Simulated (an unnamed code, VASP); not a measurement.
# What PBE and r²SCAN cost for Ni6BGe2

The system is a crystal of composition Ni6BGe2. A run at the r²SCAN level (9 atoms, 5×5×9 k mesh) needed 19 min in VASP, with 1 MPI rank on an Intel Xeon Platinum 8481C (Sapphire Rapids).

Starting cell: 9 atoms, space group P-62m, edges of 6.186, 6.186 and 2.994 Å, angles of 90°, 90° and 120°, 11.02 Å³ per atom. Relaxation of cell and atoms, computed with the unnamed code. Settings: plane waves to 420 eV with PAW; a 6×6×12 k mesh; no spin polarisation; PBE. Result: relaxed volume 11.00 Å³/atom, no gap.

Another cell: 9 atoms, space group P-62m, edges of 6.226, 6.226 and 2.952 Å, angles of 90°, 90° and 120°, 11.01 Å³ per atom. Single point with forces and stress, run with VASP 6.6.1. Settings: plane waves to 520 eV with PAW (B, Ge_d, Ni); a 5×5×9 k mesh; no spin polarisation. r²SCAN took 19 min with 1 MPI rank on an Intel Xeon Platinum 8481C (Sapphire Rapids). Result: no gap, pressure −7.6 GPa, largest force 1.035 eV/Å.

The forces show that the atoms are well away from equilibrium. The time of r²SCAN includes a first step with PBE, which took 5.7 min.

Each step of the r²SCAN run was launched with `mpirun -np 1 vasp_std > vasp.out`.

Times are wall-clock times, each measured once on a shared host, where other jobs can slow it. The results hold for the settings shown, and need not be converged.
